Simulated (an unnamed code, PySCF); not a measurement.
# C2H4BClF2 at 5 levels of theory: results, times and hardware

C2H4BClF2 (SMILES FB(F)CCCl) has 10 atoms, and is taken here as neutral and with spin multiplicity 1. A run at the MP2/def2-TZVPP level (253 basis functions) finished in 3.6 s in the unnamed code, on 2 threads of an Intel Xeon 6975P-C (Granite Rapids).

Neighbour distances include: C–Cl 1.79 Å, B–F 1.32 Å, C–C 1.51 Å, B–C 1.56 Å. Single points, run with the unnamed code. Hardware for each run: 2 threads of an Intel Xeon 6975P-C (Granite Rapids).
- PBE0 (def2-SVPD, 165 functions; also forces): 2.6 s; energy −762.67196 hartree, HOMO–LUMO gap 8.51 eV, dipole 0.53 D
- MP2 (def2-TZVPP, 253 functions; 10 frozen orbitals): 3.6 s; energy −762.53025 hartree, correlation energy −1.11960 hartree
- CCSD(T) (def2-SVP, 108 functions; 10 frozen orbitals): 6.6 s; energy −761.81113 hartree, correlation energy −0.92497 hartree

No ratio to PBE0/def2-SVPD is drawn for MP2/def2-TZVPP or CCSD(T)/def2-SVP, since the runs differ in settings.

Another geometry was used too. Neighbour distances include: C–Cl 1.79 Å, B–F 1.32 Å, C–C 1.51 Å, B–C 1.57 Å. NMR calculations, run with PySCF 2.14.0 (with in-house routines). Settings: density fitting. Each one ran with 1 thread of an Intel Xeon at 2.5 GHz.
- KT2 (pcSseg-2, 279 functions): mean C shielding 147.9 ppm, mean H shielding 28.50 ppm, HOMO–LUMO gap 6.09 eV
- PBE0 (pcSseg-1, 129 functions; continuum solvent, methanol): mean C shielding 151.7 ppm, mean H shielding 28.58 ppm, HOMO–LUMO gap 8.85 eV

Another geometry was used too. Neighbour distances include: C–Cl 1.79 Å, B–F 1.31 to 1.32 Å, C–C 1.52 Å, B–C 1.58 Å. Single point, computed with the unnamed code. Settings: def2-SVP (108 functions); no search from other starts. r²SCAN-D4 took 1.0 s on 2 threads of an Intel Xeon 6975P-C (Granite Rapids). Result: energy −762.93698 hartree, HOMO–LUMO gap 6.79 eV.

The MP2/def2-TZVPP run was launched with `dft run input.yaml --threads 2 --pin off --max-ram 4350MiB --events-out events.jsonl --progress --plain --runs-dir runs`.

Each time is the wall time of a single run on a host shared with other jobs, which makes it rough. The times of the unnamed code are those of a development build of December 2026. Unless noted, its times include a search for a lower state from other starts. The results hold for the settings shown, and need not be converged.
